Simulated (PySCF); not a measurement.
# How long does PBE0 take for C4H10GeSi?

C4H10GeSi (SMILES C[SiH](C)C#[C][GeH3]) has 16 atoms, and is taken here as neutral and with spin multiplicity 1. A TDDFT calculation at the PBE0/def2-SVPD level (222 basis functions) took 27 s in PySCF, on 1 thread of an AMD EPYC 7B13 (Zen 3). Every run below took under a minute.

Neighbour distances include: Ge–C 1.89 Å, Si–C 1.86 to 1.90 Å, C–C 1.21 Å, Ge–H 1.49 Å. TDDFT calculations with polarisability, run with PySCF 2.14.0 (with in-house routines). Settings: density fitting.
- B3LYP (STO-3G, 57 functions; 3 singlets; continuum solvent, chloroform): 6.8 s on 1 thread of an Arm Neoverse V2; lowest singlet excitation 7.49 eV, HOMO–LUMO gap 9.43 eV
- PBE0 (def2-SVPD, 222 functions; 6 singlets and 5 triplets; Tamm–Dancoff; continuum solvent, acetone): 27 s on 1 thread of an AMD EPYC 7B13 (Zen 3); lowest singlet excitation 5.86 eV, HOMO–LUMO gap 7.71 eV

No ratio is drawn from the two times, since the runs differ in hardware and settings.

Each time is the wall time of a single run on a host shared with other jobs, which makes it rough. The results hold for the settings shown, and need not be converged.
